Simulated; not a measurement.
# CH9GaSi2: results and run times by method

CH9GaSi2 has 13 atoms, and is taken here as neutral and with spin multiplicity 1. A run at the CCSD(T)/def2-TZVPP level (289 basis functions) needed 2.7 min, on 4 threads of an Intel Xeon Platinum 8488C (Sapphire Rapids). Every run below took under five minutes.

Neighbour distances include: Si–Si 2.33 Å, Si–C 1.87 Å, Ga–H 1.71 Å, Si–H 1.48 to 1.52 Å. No bond of normal length joins CH8Si2 and GaH, which come within 2.24 Å. Single points, run with an electronic-structure code. Hardware for each run: 4 threads of an Intel Xeon Platinum 8488C (Sapphire Rapids).

| Method | Basis | Energy (hartree) | Correlation energy (hartree) | HOMO–LUMO gap (eV) | Dipole (D) | Wall time | Notes |
| --- | --- | --- | --- | --- | --- | --- | --- |
| PBE-D4 | def2-TZVPP (289 functions) | −2546.70936 | – | 3.25 | 1.13 | 2.5 s | also forces |
| r²SCAN-D4 | def2-TZVPP (289 functions) | −2547.26606 | – | 3.65 | 1.25 | 4.2 s | also forces |
| B3LYP-D4 | def2-TZVPP (289 functions) | −2547.48563 | – | 4.57 | 1.07 | 6.0 s | also forces |
| PBE0-D4 | def2-TZVPP (289 functions) | −2546.81596 | – | 4.89 | – | 3.5 s |  |
| ωB97X-V | def2-TZVPP (289 functions) | −2547.07505 | – | 8.88 | – | 9.5 s |  |
| B2PLYP | def2-TZVPP (289 functions) | −2546.69892 | – | – | – | 6.5 s | 20 frozen orbitals |
| MP2 | def2-QZVPP (556 functions) | −2545.22418 | −0.95002 | – | – | 28 s | 20 frozen orbitals |
| CCSD(T) | def2-TZVPP (289 functions) | −2544.97627 | −0.76208 | – | – | 2.7 min | 20 frozen orbitals |

At the same numerical settings on the same kind of machine, r²SCAN-D4/def2-TZVPP took about 1.7 times as long as PBE-D4/def2-TZVPP, and B3LYP-D4/def2-TZVPP about 2.4 times. No ratio to PBE-D4/def2-TZVPP is drawn for the other higher levels, since the runs differ in settings.

The CCSD(T)/def2-TZVPP run was launched with `dft run in.yaml --threads 4 --pin off --events-out ev --progress --plain --max-ram 10444MiB`.

Each time is the wall time of a single run on a shared host, where other jobs can slow it. The program was a development build of December 2026, and later builds may differ in speed. Unless noted, its times include a search for a lower state from other starts. Results belong to these settings; their convergence is not shown here.
